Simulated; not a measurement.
# CsNaS: results and run times by method

The system is a crystal of composition CsNaS. A run at the HSE06 level (6 atoms, 4×4×2 k mesh) finished in 36 s, on one NVIDIA H100 GPU and 2 threads of an AMD EPYC 7R13 (Zen 3). Every run below took under five minutes.

Cell: 6 atoms, space group P4/nmm, edges of 4.800, 4.800 and 7.883 Å, angles of 90°, 30.27 Å³ per atom. Single points, run with an electronic-structure code. Settings: no spin polarisation.
- PBE (plane waves to 420 eV with PAW; 4×4×4 mesh; also optical spectra): 48 s on 2 threads of an AMD EPYC 7R13 (Zen 3); gap 2.53 eV
- r²SCAN (plane waves to 500 eV with PAW; 4×4×4 mesh; also fields on a grid and optical spectra): 87 s on 2 threads of an AMD EPYC 7R13 (Zen 3); gap 3.09 eV
- HSE06 (plane waves to 420 eV with PAW; 4×4×2 mesh; also forces, stress and bands on a path): 36 s on one NVIDIA H100 GPU and 2 threads of an AMD EPYC 7R13 (Zen 3); gap 3.49 eV, pressure 0.1 GPa, largest force 0.049 eV/Å

No ratio to PBE is drawn for r²SCAN or HSE06, since the runs differ in hardware or settings. A busy host probably lengthened the run of r²SCAN.

The r²SCAN run was launched with `dft run input.yaml --threads 2 --pin off --max-ram 20275MiB --backend cpu --events-out ev --progress --plain --runs-dir out`.

Times are wall-clock times, each measured once on a shared host, where other jobs can slow it. Other jobs may have used the GPU too. The program was a development build of December 2026, and later builds may differ in speed. Gaps are read on the k mesh, which can miss the band edges. Results belong to these settings; their convergence is not shown here.
